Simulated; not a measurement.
Timings for CH2SeZn: r²SCAN, CCSD(T) and more

CH2SeZn has 5 atoms, and is taken here as neutral and with spin multiplicity 1. A run at the CCSD(T)/def2-TZVP level (139 basis functions) finished in 3.4 min, on 1 thread of an AMD EPYC (Zen 3). Every run below took under five minutes.

Neighbour distances: Zn–Se 2.82 Å, C–Se 1.75 Å, C–H 1.10 Å. Single points, computed with an electronic-structure code. Hardware for each run: 1 thread of an AMD EPYC (Zen 3).

Method   Basis                       Energy (hartree)  Correlation energy (hartree)  HOMO–LUMO gap (eV)  Dipole (D)  Wall time  Notes
PBE0     def2-TZVPD (163 functions)  −4219.64581       –                             3.39                1.14        25 s       also forces
CCSD(T)  def2-TZVP (139 functions)   −4217.70813       −1.06991                      –                   –           3.4 min    15 frozen orbitals

No ratio is drawn from the two times, since the runs differ in settings.

Another geometry was used too. Neighbour distances: Zn–Se 2.58 Å, C–Se 1.76 Å, C–H 1.08 Å. Single point, computed with an electronic-structure code. Settings: def2-SVP (87 functions); no search from other starts. r²SCAN-D4 took 5.4 s on 1 thread of an AMD EPYC (Zen 3). Result: energy −4219.57784 hartree.

The CCSD(T)/def2-TZVP run was launched with:
    dft run input.yaml --threads 1 --pin off --max-ram 2610MiB --events-out events.jsonl --progress --plain --runs-dir runs

Each time is the wall time of a single run on a shared host, where other jobs can slow it. The program was a development build of December 2026, and later builds may differ in speed. Unless noted, its times include a search for a lower state from other starts. Results belong to these settings; their convergence is not shown here.
